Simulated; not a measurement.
# What PBE and CCSD(T) cost for Tl2Br

Tl2Br has 3 atoms, and is taken here as neutral and with spin multiplicity 4, which need not be its ground state. A run at the CCSD(T)/def2-SVP level (84 basis functions) needed 17 s, on 4 threads of an Intel Xeon at 2.5 GHz, building on an earlier run. Every run below took under a minute.

Neighbour distances: Tl–Tl 3.06 Å, Tl–Br 2.74 Å. Single points, computed with an electronic-structure code. Settings: unrestricted; no search from other starts; core potential; started from an earlier run. Hardware for each run: 4 threads of an Intel Xeon at 2.5 GHz.

| Method | Basis | Energy (hartree) | Correlation energy (hartree) | Wall time | Notes |
| --- | --- | --- | --- | --- | --- |
| PBE-D4 | def2-TZVP (148 functions) | −2918.85718 | – | 5.5 s |  |
| revPBE-D4 | def2-TZVP (148 functions) | −2919.12187 | – | 4.7 s |  |
| r²SCAN-D4 | def2-TZVP (148 functions) | −2919.31352 | – | 12 s |  |
| HSE06-D4 | def2-TZVP (148 functions) | −2918.87240 | – | 11 s |  |
| LC-ωPBE | def2-TZVP (148 functions) | −2918.83721 | – | 12 s |  |
| PBE0-D4 | def2-TZVP (148 functions) | −2918.86846 | – | 9.0 s |  |
| B2PLYP | def2-TZVP (148 functions) | −2918.32651 | – | 14 s | 17 frozen orbitals |
| MP2 | def2-TZVP (148 functions) | −2916.41002 | −0.97092 | 13 s | 17 frozen orbitals |
| RPA@PBE | def2-TZVP (148 functions) | −2916.67826 | −1.29512 | 11 s | 17 frozen orbitals |
| CCSD(T) | def2-SVP (84 functions) | −2915.50313 | −0.38585 | 17 s | 17 frozen orbitals |

No ratio to PBE-D4/def2-TZVP is drawn for the higher levels, because of different settings or a start from an earlier run.

The CCSD(T)/def2-SVP run was launched with `dft run in.yaml --threads 4 --pin off --events-out ev --progress --plain --max-ram 3916MiB`.

Each time is the wall time of a single run on a host shared with other jobs, which makes it rough. The program was a development build of December 2026, and later builds may differ in speed. The results hold for the settings shown, and need not be converged.
